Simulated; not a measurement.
Timings for ZnAlNH3F: LDA, CCSD(T) and more

ZnAlNH3F (SMILES [NH2][Zn][AlH][F]) has 7 atoms, and is taken here as neutral and with spin multiplicity 1. A run at the CCSD(T)/def2-TZVPP level (210 basis functions) took 2.4 min, on 2 threads of an Arm Neoverse V1. Every run below took under five minutes.

Neighbour distances include: Zn–Al 2.45 Å, Zn–N 1.82 Å, Al–F 1.66 Å, Al–H 1.59 Å. Single points, run with an electronic-structure code. Each one ran with 2 threads of an Arm Neoverse V1.

Method        Basis                       Energy (hartree)  Correlation energy (hartree)  HOMO–LUMO gap (eV)  Dipole (D)  Wall time  Notes
LDA           def2-TZVPP (210 functions)  −2173.34473       –                             2.86                –           1.8 s
BLYP-D4       def2-TZVPP (210 functions)  −2178.46303       –                             2.85                –           3.1 s
B97M-V        def2-TZVPP (210 functions)  −2177.92609       –                             3.17                –           13 s
r²SCAN-D4     def2-TZVPP (210 functions)  −2178.27349       –                             3.27                1.94        8.0 s      also forces
CAM-B3LYP-D4  def2-TZVPP (210 functions)  −2178.46349       –                             7.13                –           5.5 s
HSE06-D4      def2-TZVPP (210 functions)  −2177.84829       –                             4.03                –           4.8 s
PBE0-D4       def2-TZVPP (210 functions)  −2177.86324       –                             4.80                –           5.5 s
B2PLYP        def2-TZVPP (210 functions)  −2177.89642       –                             –                   –           9.5 s      16 frozen orbitals
MP2           def2-QZVPP (374 functions)  −2176.70684       −1.13709                      –                   –           23 s       16 frozen orbitals
RPA@PBE       def2-TZVPP (210 functions)  −2176.93941       −1.50423                      –                   –           7.5 s      16 frozen orbitals
CCSD(T)       def2-TZVPP (210 functions)  −2176.56956       −1.05687                      –                   –           2.4 min    16 frozen orbitals

On like hardware and at like settings, B2PLYP/def2-TZVPP took about 5.3 times as long as LDA/def2-TZVPP, RPA@PBE/def2-TZVPP about 4.1 times and CCSD(T)/def2-TZVPP about 79 times. No ratio to LDA/def2-TZVPP is drawn for r²SCAN-D4/def2-TZVPP or MP2/def2-QZVPP, since the runs differ in settings.

The CCSD(T)/def2-TZVPP run was launched with:
    dft run in.yaml --threads 2 --pin off --events-out ev --progress --plain --max-ram 4352MiB

Times are wall-clock times, each measured once on a host shared with other jobs, which makes it rough. The times of the program are those of a development build of December 2026. Unless noted, its times include a search for a lower state from other starts. The results hold for the settings shown, and need not be converged.
